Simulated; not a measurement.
# What PBE and PBE0 cost for C12H6S3

C12H6S3 has 21 atoms, and is taken here with a charge of −1 and with spin multiplicity 2. A run at the PBE0-D4/def2-SVP level (252 basis functions) finished in 51 s, on 4 threads of an Arm Neoverse V1. Every run below took under a minute.

Neighbour distances: C–S 1.74 to 1.75 Å, C–C 1.37 to 1.44 Å, C–H 1.10 Å. Single points, computed with an electronic-structure code. Settings: def2-SVP (252 functions); unrestricted; no search from other starts. Each one ran with 4 threads of an Arm Neoverse V1.
- PBE-D4 (started from an earlier run): 37 s; energy −1653.73230 hartree
- PBE0-D4: 51 s; energy −1653.85070 hartree

No ratio is drawn from the two times, since the runs differ in settings. The highest filled level lies above zero in at least one run, where the extra charge is then held only by the finite basis.

The PBE0-D4 run was launched with `dft run in.yaml --threads 4 --pin off --events-out ev --progress --plain --max-ram 6963MiB`.

Each time is the wall time of a single run on a shared host, where other jobs can slow it. The program was a development build of December 2026, and later builds may differ in speed. The results hold for the settings shown, and need not be converged.
